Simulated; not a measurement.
The cost of calculations on Si2HF2

Si2HF2 has 5 atoms, and is taken here with a charge of +1 and with spin multiplicity 1. A run at the CCSD(T)/def2-TZVPP level (160 basis functions) needed 15 s, on 2 threads of an Intel Xeon 6975P-C (Granite Rapids). Every run below took under a minute.

Neighbour distances: Si–F 1.57 to 1.85 Å, Si–H 1.52 Å. Single points, computed with an electronic-structure code. Settings: def2-TZVPP (160 functions). Each one ran with 2 threads of an Intel Xeon 6975P-C (Granite Rapids).

Method     Energy (hartree)  Correlation energy (hartree)  HOMO–LUMO gap (eV)  Wall time  Notes
PBE-D4     −778.64338        –                             –                   1.1 s
r²SCAN-D4  −778.97696        –                             –                   2.1 s
B3LYP-D4   −779.17629        –                             –                   1.8 s
PBE0-D4    −778.68669        –                             4.57                1.6 s
ωB97M-V    −779.05795        –                             –                   5.5 s
CCSD(T)    −777.93986        −0.72682                      –                   15 s       12 frozen orbitals

With matching settings and hardware, r²SCAN-D4 took about 1.8 times as long as PBE-D4, ωB97M-V about 4.8 times and CCSD(T) about 13 times.

The CCSD(T) run was launched with:
    dft run in.yaml --threads 2 --pin off --events-out ev --progress --plain --max-ram 4352MiB

Times are wall-clock times, each measured once on a shared host, where other jobs can slow it. The times of the program are those of a development build of December 2026. Unless noted, its times include a search for a lower state from other starts. Results belong to these settings; their convergence is not shown here.
